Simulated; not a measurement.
# Timings for Cs2NaNF6: PBE, HSE06 and more

The system is a crystal of composition Cs2NaNF6. A run at the HSE06 level (10 atoms, 4×4×4 k mesh) finished in 1.7 min, on 8 threads of an Arm Neoverse N1. Every run below took under five minutes.

Cell: 10 atoms, space group Fm-3m, edges of 6.051 Å, angles of 60°, 15.67 Å³ per atom. Single points with forces, stress and bands on a path, computed with an electronic-structure code. Settings: no spin polarisation. Each run used 8 threads of an Arm Neoverse N1.

| Method | Basis | k mesh | Gap (eV) | Pressure (GPa) | Largest force (eV/Å) | Wall time |
| --- | --- | --- | --- | --- | --- | --- |
| PBE | PAW, 420 eV | 6×6×6 | 2.88 | 2.9 | 0.200 | 4.2 s |
| r²SCAN | PAW, 500 eV | 6×6×6 | 3.20 | 0.0 | 0.000 | 5.8 s |
| HSE06 | PAW, 420 eV | 4×4×4 | 4.14 | 0.0 | 0.325 | 1.7 min |
| PBE0 | PAW, 420 eV | 4×4×4 | 4.89 | −0.1 | 0.332 | 1.7 min |

No ratio to PBE is drawn for r²SCAN, HSE06 or PBE0, since the runs differ in settings.

Starting cell: 10 atoms, space group Fm-3m, edges of 6.167 Å, angles of 60°, 16.58 Å³ per atom. Relaxation of cell and atoms, computed with an electronic-structure code. Settings: plane waves to 500 eV with PAW; a 6×6×6 k mesh; no spin polarisation. r²SCAN took 19 s on 8 threads of an Arm Neoverse N1. Result: relaxed volume 15.67 Å³/atom, gap 3.20 eV.

The HSE06 run was launched with `dft run input.yaml --threads 8 --pin off --max-ram 11059MiB --backend cpu --events-out ev --progress --plain --runs-dir out`.

Times are wall-clock times, each measured once on a shared host, where other jobs can slow it. The times of the program are those of a development build of December 2026. Gaps are read on the k mesh, which can miss the band edges. Results belong to these settings; their convergence is not shown here.
